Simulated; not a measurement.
# Timings for LiZn15S16: PBE, HSE06 and more

The system is a supercell of composition LiZn15S16. A run at the HSE06 level (32 atoms, 1×1×1 shifted k mesh) finished in 3.3 min, on 8 threads of an Intel Xeon Platinum 8375C (Ice Lake), building on an earlier run. Every run below took under five minutes.

Cell: 32 atoms, edges of 9.429 Å, angles of 109.5°, 20.16 Å³ per atom. Single points with forces, computed with an electronic-structure code. Settings: a 1×1×1 shifted k mesh; spin-polarised; total moment held. Each one ran with 8 threads of an Intel Xeon Platinum 8375C (Ice Lake).
- PBE (plane waves to 550 eV with PAW (an earlier set)): 12 s; gap 0.01 eV, largest force 0.073 eV/Å, net moment 1.00 μB
- r²SCAN (plane waves to 500 eV with PAW (an earlier set)): 25 s; gap 0.02 eV, largest force 0.134 eV/Å, net moment 1.00 μB
- HSE06 (plane waves to 420 eV with PAW (an earlier set); started from an earlier run; also populations, field gradients and analysis of states): 3.3 min; largest force 0.197 eV/Å

No ratio to PBE is drawn for r²SCAN or HSE06, since the runs differ in settings. At one k point in this cell, the results of HSE06 may be off.

The HSE06 run was launched with `dft run input.yaml --threads 8 --pin off --max-ram 19783MiB --backend cpu --events-out ev --progress --plain --runs-dir out`.

Each time is the wall time of a single run on a host shared with other jobs, which makes it rough. The times of the program are those of a development build of December 2026. With spin, its times can include a search for a lower state. Gaps lie between the cell's highest filled and lowest empty level on the k mesh. The 1×1×1 mesh is coarse, and a denser one would cost more. Results belong to these settings; their convergence is not shown here.
